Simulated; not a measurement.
# Timings for CH5BGe: PBE and PBE0

CH5BGe has 8 atoms, and is taken here as neutral and with spin multiplicity 1. A geometry optimisation at the PBE0-D4/def2-TZVP level (140 basis functions) took 36 s, on 2 threads of an Arm Neoverse V2.

Neighbour distances at the start include: B–Ge 2.00 Å, B–C 1.43 Å, Ge–H 1.55 to 1.56 Å, C–H 1.08 Å. Geometry optimisation, computed with an electronic-structure code. Settings: def2-TZVP (140 functions). PBE0-D4 took 36 s on 2 threads of an Arm Neoverse V2. Result: energy −2142.56814 hartree, dipole 0.94 D.

Neighbour distances at the start include: B–Ge 2.17 Å, B–C 1.50 Å, Ge–H 1.18 to 1.66 Å, C–H 0.83 to 1.16 Å. Geometry optimisation, computed with an electronic-structure code. Settings: def2-SVP (85 functions). PBE-D4 took 21 s on 2 threads of an Arm Neoverse V2. Result: energy −2142.16836 hartree, dipole 0.96 D.

The PBE0-D4/def2-TZVP run was launched with `dft run in.yaml --threads 2 --pin off --events-out ev --progress --plain --max-ram 4352MiB`.

Each time is the wall time of a single run on a shared host, where other jobs can slow it. The times of the program are those of a development build of December 2026. Unless noted, its times include a search for a lower state from other starts. The results hold for the settings shown, and need not be converged.
